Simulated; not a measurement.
CmC at 2 levels of theory: results, times and hardware

The system is a crystal of composition CmC. A run at the HSE06 level (4 atoms, 8×8×4 k mesh) finished in 3.3 min, on 2 threads of an Arm Neoverse V1, building on an earlier run. Every run below took under five minutes.

Cell: 4 atoms, space group P6_3/mmc, edges of 3.559, 3.559 and 6.230 Å, angles of 90°, 90° and 120°, 17.09 Å³ per atom. Single points with forces, stress and populations, run with an electronic-structure code. Settings: plane waves to 420 eV with PAW. Each one ran with 2 threads of an Arm Neoverse V1.

Method  k mesh   Gap (eV)  Pressure (GPa)  Net moment (μB)  Wall time  Notes
PBE+U   10×10×6  none      −9.6            –                12 s       U = 2 eV on Cm; no spin polarisation
HSE06   8×8×4    none      −0.3            12.00            3.3 min    spin-polarised; started from an earlier run; also fields on a grid

No ratio is drawn from the two times, since the runs differ in settings.

The HSE06 run was launched with:
    dft run input.yaml --threads 2 --pin off --max-ram 3072MiB --backend cpu --events-out ev --progress --plain --runs-dir out

Times are wall-clock times, each measured once on a host shared with other jobs, which makes it rough. The times of the program are those of a development build of December 2026. With spin, its times can include a search for a lower state. Some runs may not have reached the lowest state. The results hold for the settings shown, and need not be converged.
